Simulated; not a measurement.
# How long does CCSD(T) take for C3H4O3S2?

C3H4O3S2 (SMILES O=C1OCC(S)(S)O1) has 12 atoms, and is taken here as neutral and with spin multiplicity 1. A run at the CCSD(T)/def2-SVP level (140 basis functions) needed 68 s, on 2 threads of an Arm Neoverse V1. Every run below took under five minutes.

Neighbour distances include: C–S 1.83 to 1.85 Å, C–O 1.19 to 1.42 Å, C–C 1.56 Å, S–H 1.36 Å. Single points, computed with an electronic-structure code. Hardware for each run: 2 threads of an Arm Neoverse V1.

| Method | Basis | Energy (hartree) | Correlation energy (hartree) | Wall time | Notes |
| --- | --- | --- | --- | --- | --- |
| MP2 | def2-TZVPP (326 functions) | −1137.25984 | −1.52166 | 21 s | 16 frozen orbitals |
| CCSD(T) | def2-SVP (140 functions) | −1136.34504 | −1.29103 | 68 s | 16 frozen orbitals |

No cost ratio is given, since the runs differ in settings.

Another geometry was used too. Neighbour distances include: C–S 1.84 Å, C–O 1.18 to 1.41 Å, C–C 1.54 Å, S–H 1.33 Å. Single point, computed with an electronic-structure code. Settings: def2-SVP (140 functions); no search from other starts. r²SCAN-D4 took 4.8 s on 2 threads of an Arm Neoverse V1. Result: energy −1138.04979 hartree, HOMO–LUMO gap 4.98 eV.

The CCSD(T)/def2-SVP run was launched with `dft run input.yaml --threads 2 --pin off --max-ram 5220MiB --events-out events.jsonl --progress --plain --runs-dir runs`.

Each time is the wall time of a single run on a shared host, where other jobs can slow it. The program was a development build of December 2026, and later builds may differ in speed. Unless noted, its times include a search for a lower state from other starts. Results belong to these settings; their convergence is not shown here.
